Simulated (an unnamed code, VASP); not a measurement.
# What r²SCAN cost for MgH2

The system is a crystal of composition MgH2. A relaxation of cell and atoms at the r²SCAN+rVV10 level (6 atoms, 6×6×6 k mesh) needed 16 min in VASP, with 1 MPI rank on an AMD EPYC (Zen 5).

Starting cell: 6 atoms, space group I-42d, edges of 5.543 Å, angles of 120.8°, 120.8° and 88.6°, 19.82 Å³ per atom. Relaxation of cell and atoms, run with VASP 6.6.1. Settings: plane waves to 660 eV with PAW (H, Mg); a 6×6×6 k mesh; no spin polarisation. r²SCAN+rVV10 took 16 min with 1 MPI rank on an AMD EPYC (Zen 5). Result: relaxed volume 19.53 Å³/atom, gap 5.42 eV.

The time of r²SCAN+rVV10 includes a first relaxation with PBE, which took 3.4 min.

Starting cell: 12 atoms, space group P1, edges of 5.605, 11.022 and 5.529 Å, angles of 120.6°, 122° and 88.2°, 19.64 Å³ per atom. Relaxation of cell and atoms, computed with the unnamed code. Settings: plane waves to 420 eV with PAW; a 4×4×4 k mesh; no spin polarisation; PBEsol. Result: relaxed volume 20.06 Å³/atom, gap 4.90 eV.

Each step of the r²SCAN+rVV10 run was launched with `mpirun -np 1 vasp_std > vasp.out`.

Each time is the wall time of a single run on a shared host, where other jobs can slow it. Gaps are read on the k mesh, which can miss the band edges. The results hold for the settings shown, and need not be converged.
